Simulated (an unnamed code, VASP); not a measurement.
LiBeH3: PBEsol and r²SCAN

The system is a crystal of composition LiBeH3. A relaxation of cell and atoms at the r²SCAN+rVV10 level (10 atoms, 6×6×6 k mesh) finished in 14 s in the unnamed code, on 4 threads of an Arm Neoverse V1.

Starting cell: 10 atoms, space group R-3c, edges of 4.440 Å, angles of 59.9°, 6.18 Å³ per atom. Relaxation of cell and atoms, computed with the unnamed code. Settings: plane waves to 500 eV with PAW; a 6×6×6 k mesh; no spin polarisation. r²SCAN+rVV10 took 14 s on 4 threads of an Arm Neoverse V1. Result: relaxed volume 6.19 Å³/atom, gap 2.52 eV.

The cell is the same as at the start above. Single point with forces and stress, computed with VASP 6.6.1. Settings: plane waves to 750 eV with PAW (Be, H, Li_sv); a 6×6×6 k mesh; no spin polarisation; PBEsol. Result: gap 2.08 eV, pressure 0.0 GPa.

The r²SCAN+rVV10 run was launched with:
    dft run input.yaml --threads 4 --pin off --max-ram 4608MiB --backend cpu --events-out ev --progress --plain --runs-dir out

Times are wall-clock times, each measured once on a host shared with other jobs, which makes it rough. The unnamed code was a development build of December 2026, and later builds may differ in speed. Gaps are read on the k mesh, which can miss the band edges. Results belong to these settings; their convergence is not shown here.
